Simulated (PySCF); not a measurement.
# What ωB97X and PBE0 cost for C4HBrO2

C4HBrO2 (SMILES O=c1cc(Br)c1=O) has 8 atoms, and is taken here as neutral and with spin multiplicity 1. An NMR calculation at the PBE0/pcSseg-1 level (148 basis functions) took 33 s in PySCF, on 1 thread of an Arm Neoverse N1. Every run below took under a minute.

Neighbour distances: C–Br 1.85 Å, C–O 1.19 Å, C–C 1.36 to 1.55 Å, C–H 1.07 Å. NMR calculations, computed with PySCF 2.14.0 (with in-house routines). Settings: density fitting. Hardware for each run: 1 thread of an Arm Neoverse N1.
- PBE0 (pcSseg-1, 148 functions; also field gradients and a triplet excitation): 33 s; mean C shielding −16.5 ppm, mean H shielding 21.64 ppm, HOMO–LUMO gap 4.83 eV
- ωB97X (def2-SVPD, 175 functions; continuum solvent, tetrahydrofuran): 47 s; mean C shielding 0.9 ppm, mean H shielding 21.97 ppm, HOMO–LUMO gap 9.67 eV

No cost ratio is given, since the runs differ in settings.

Times are wall-clock times, each measured once on a shared host, where other jobs can slow it. Results belong to these settings; their convergence is not shown here.
